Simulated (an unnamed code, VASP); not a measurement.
MgI2 at 9 levels of theory: results, times and hardware

The system is a crystal of composition MgI2. A run at the G₀W₀@PBE level (3 atoms, 4×4×4 k mesh) took 29 s in the unnamed code, on one NVIDIA H100 GPU and 2 threads of an AMD EPYC 7R13 (Zen 3).

Cell: 3 atoms, space group Fm-3m, edges of 5.311 Å, angles of 60°, 35.32 Å³ per atom. Single points, computed with the unnamed code. Settings: no spin polarisation.

Method      Basis        k mesh  Gap (eV)  Pressure (GPa)  Wall time  Hardware                                            Notes
PBE         PAW, 420 eV  4×4×4   0.61      0.2             0.58 s     4 threads, Arm Neoverse V1                          also forces and stress
r²SCAN      PAW, 500 eV  6×6×6   1.34      0.0             4.1 s      2 threads, Arm Neoverse V2                          also forces, stress and bands on a path
HSE06       PAW, 420 eV  4×4×4   1.43      −0.4            12 s       4 threads, Arm Neoverse V1                          also forces, stress and fields on a grid
PBE0        PAW, 420 eV  4×4×4   2.08      −0.4            49 s       2 threads, Arm Neoverse V2                          also forces, stress and bands on a path
G₀W₀@HSE06  PAW, 420 eV  4×4×4   2.22      –               38 s       1 × NVIDIA H100 + 2 threads, AMD EPYC 7R13 (Zen 3)  581 empty bands; screening to 180 eV; contour deformation
G₀W₀@PBE    PAW, 420 eV  4×4×4   1.79      –               29 s       1 × NVIDIA H100 + 2 threads, AMD EPYC 7R13 (Zen 3)  1127 empty bands; screening to 260 eV; contour deformation
G₀W₀@PBE0   PAW, 420 eV  4×4×4   2.44      –               36 s       1 × NVIDIA H100 + 2 threads, AMD EPYC 7R13 (Zen 3)  581 empty bands; screening to 180 eV; contour deformation

No ratio to PBE is drawn for the higher levels, since the runs differ in hardware or settings. The gap is 0.82 eV wider with HSE06 than with PBE. The 2.22 eV of G₀W₀@HSE06 is a quasiparticle gap; its starting point has 1.43 eV.

The cell is the same as above. Single points, computed with VASP 6.6.1. Settings: a 4×4×4 k mesh; no spin polarisation.

Method    Basis                      Gap (eV)  Pressure (GPa)  Hardware                                               Notes
PBE       PAW (I, Mg), 520 eV        0.58      0.2             1 MPI rank, Intel Xeon Platinum 8375C (Ice Lake)
r²SCAN    PAW (I, Mg), 660 eV        1.29      −0.1            1 MPI rank, Intel Xeon Platinum 8375C (Ice Lake)
HF        PAW (I, Mg), 520 eV        7.19      2.3             1 MPI rank, AMD EPYC (Zen 3)
HSE06     PAW (I, Mg), 520 eV        1.37      −0.6            1 MPI rank, Intel Xeon Platinum 8375C (Ice Lake)
G₀W₀@PBE  PAW (I_GW, Mg_GW), 500 eV  1.76      –               1 MPI rank, Intel Xeon Platinum 8259CL (Cascade Lake)  248 bands; screening to 100 eV; PRECFOCK = Fast

The gap is 0.79 eV wider with HSE06 than with PBE. The 1.76 eV of G₀W₀@PBE is a quasiparticle gap; its starting point has 0.57 eV.

The starting cell is the same as above. Relaxation of cell and atoms, run with the unnamed code. Settings: plane waves to 420 eV with PAW; a 4×4×4 k mesh; no spin polarisation. HSE06 took 46 s on 2 threads of an Arm Neoverse V2. Result: relaxed volume 34.85 Å³/atom, gap 1.46 eV.

Starting cell: 3 atoms, space group Fm-3m, edges of 5.323 Å, angles of 60°, 35.55 Å³ per atom. Relaxations of cell and atoms, computed with the unnamed code. Settings: a 6×6×6 k mesh; no spin polarisation. Each one ran with 2 threads of an Arm Neoverse V2.

Method  Basis        Relaxed volume (Å³/atom)  Gap (eV)  Wall time
PBEsol  PAW, 420 eV  33.95                     0.64      3.6 s
r²SCAN  PAW, 500 eV  35.32                     1.34      7.4 s

No ratio is drawn from the two times, since the runs differ in settings.

The r²SCAN (unnamed code, relaxation) run was launched with:
    dft run input.yaml --threads 2 --pin off --max-ram 2211MiB --backend cpu --events-out ev --progress --plain --runs-dir out

Each time is the wall time of a single run on a shared host, where other jobs can slow it. Other jobs may have used the GPU too. The unnamed code was a development build of December 2026, and later builds may differ in speed. Gaps are read on the k mesh, which can miss the band edges. Results belong to these settings; their convergence is not shown here.
